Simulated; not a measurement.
# P3NH5F at 2 levels of theory: results, times and hardware

P3NH5F (SMILES F[P][PH].NP) has 10 atoms, and is taken here as neutral and with spin multiplicity 1. A run at the r²SCAN-D4/def2-SVP level (107 basis functions) finished in 1.1 s, on 2 threads of an Intel Xeon 6975P-C (Granite Rapids). Every run below took under ten seconds.

Neighbour distances include: P–P 2.03 Å, P–F 1.64 Å, P–N 1.75 Å, P–H 1.40 Å. No bond of normal length joins P2HF and PNH4, which come within 2.53 Å. Single points, computed with an electronic-structure code. Each run used 2 threads of an Intel Xeon 6975P-C (Granite Rapids).
- r²SCAN-D4 (def2-SVP, 107 functions; no search from other starts): 1.1 s; energy −1181.05279 hartree, HOMO–LUMO gap 3.11 eV
- HF (STO-3G, 42 functions): 0.16 s; energy −1165.33458 hartree

No cost ratio is given, since the runs differ in settings.

The r²SCAN-D4/def2-SVP run was launched with `dft run input.yaml --threads 2 --pin off --max-ram 4350MiB --events-out events.jsonl --progress --plain --runs-dir runs`.

Times are wall-clock times, each measured once on a host shared with other jobs, which makes it rough. The program was a development build of December 2026, and later builds may differ in speed. Unless noted, its times include a search for a lower state from other starts. The results hold for the settings shown, and need not be converged.
